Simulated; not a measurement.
What PBEsol and HSE06 cost for CoB31As32

The system is a supercell of composition CoB31As32 with a charge of −1 per cell. A run at the HSE06 level (64 atoms, 1×1×1 shifted k mesh) needed 35 s, on one NVIDIA GB200 GPU and 8 threads of an Arm Neoverse V2.

Cell: 64 atoms, edges of 9.536 Å, angles of 90°, 13.55 Å³ per atom. Single point with forces, populations and analysis of states, run with an electronic-structure code. Settings: plane waves to 420 eV with PAW; a 1×1×1 shifted k mesh; spin-polarised; symmetry off. HSE06 took 35 s on one NVIDIA GB200 GPU and 8 threads of an Arm Neoverse V2. Result: largest force 0.875 eV/Å.

At one k point in this cell, the results of HSE06 may be off. The forces show that the atoms are well away from equilibrium.

Starting cell: 64 atoms, edges of 9.536 Å, angles of 90°, 13.55 Å³ per atom. Its atoms' positions may differ from those above. Relaxation of the atoms, computed with an electronic-structure code. Further output: populations. Settings: plane waves to 420 eV with PAW; a 1×1×1 shifted k mesh; spin-polarised; symmetry off. PBEsol took 5.1 s on one NVIDIA GB200 GPU and 8 threads of an Arm Neoverse V2. Result: gap 0.37 eV, net moment 3.00 μB.

The HSE06 run was launched with:
    dft run in.yaml --threads 8 --pin off --max-ram 118750MiB --runs-dir r --events-out ev --progress --plain --backend cuda --devices 0, --max-vram 170GiB

Times are wall-clock times, each measured once on a shared host, where other jobs can slow it. Other jobs may have used the GPU too. The program was a development build of December 2026, and later builds may differ in speed. With spin, its times can include a search for a lower state. Gaps lie between the cell's highest filled and lowest empty level on the k mesh. The results hold for the settings shown, and need not be converged.
